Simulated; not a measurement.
Timings for C8H18O2Si: BLYP, CCSD(T) and more

C8H18O2Si (SMILES CC(C)(C)O[Si]OC(C)(C)C) has 29 atoms, and is taken here as neutral and with spin multiplicity 1. A run at the CCSD(T)/def2-TZVPP level (604 basis functions) took 7.5 min, on one NVIDIA H100 GPU and 4 threads of an AMD EPYC 7R13 (Zen 3). Every run below took under ten minutes.

Neighbour distances: Si–O 1.63 to 1.66 Å, C–O 1.43 Å, C–C 1.52 Å, C–H 1.09 Å. Single points, computed with an electronic-structure code. Each one ran with one NVIDIA H100 GPU and 4 threads of an AMD EPYC 7R13 (Zen 3).

Method        Basis                        Energy (hartree)  Correlation energy (hartree)  HOMO–LUMO gap (eV)  Dipole (D)  Wall time  Notes
BLYP-D4       def2-TZVPP (604 functions)   −755.73881        –                             3.77                –           14 s
revPBE-D4     def2-TZVPP (604 functions)   −755.75920        –                             3.77                –           10 s
B97M-V        def2-TZVPP (604 functions)   −755.79728        –                             4.14                –           9.0 s
r²SCAN-D4     def2-TZVPP (604 functions)   −755.60771        –                             4.05                2.19        11 s       also forces
CAM-B3LYP-D4  def2-TZVPP (604 functions)   −755.69979        –                             8.08                –           12 s
HSE06-D4      def2-TZVPP (604 functions)   −755.21041        –                             4.91                –           18 s
PBE0-D4       def2-TZVPP (604 functions)   −755.24551        –                             5.68                –           11 s
PBE-QIDH      def2-TZVPP (604 functions)   −755.07971        –                             –                   –           12 s       15 frozen orbitals
MP2           def2-QZVPP (1180 functions)  −754.49055        −2.11338                      –                   –           23 s       15 frozen orbitals
CCSD(T)       def2-TZVPP (604 functions)   −754.50515        −2.15881                      –                   –           7.5 min    15 frozen orbitals

No ratio to BLYP-D4/def2-TZVPP is drawn for the higher levels, because of different settings or a GPU on a shared host.

The CCSD(T)/def2-TZVPP run was launched with:
    dft run in.yaml --threads 4 --pin off --events-out ev --progress --plain --max-ram 66560MiB --backend cuda --devices 0, --max-vram 37GiB

Times are wall-clock times, each measured once on a host shared with other jobs, which makes it rough. Other jobs may have used the GPU too. The program was a development build of December 2026, and later builds may differ in speed. Unless noted, its times include a search for a lower state from other starts. The results hold for the settings shown, and need not be converged.
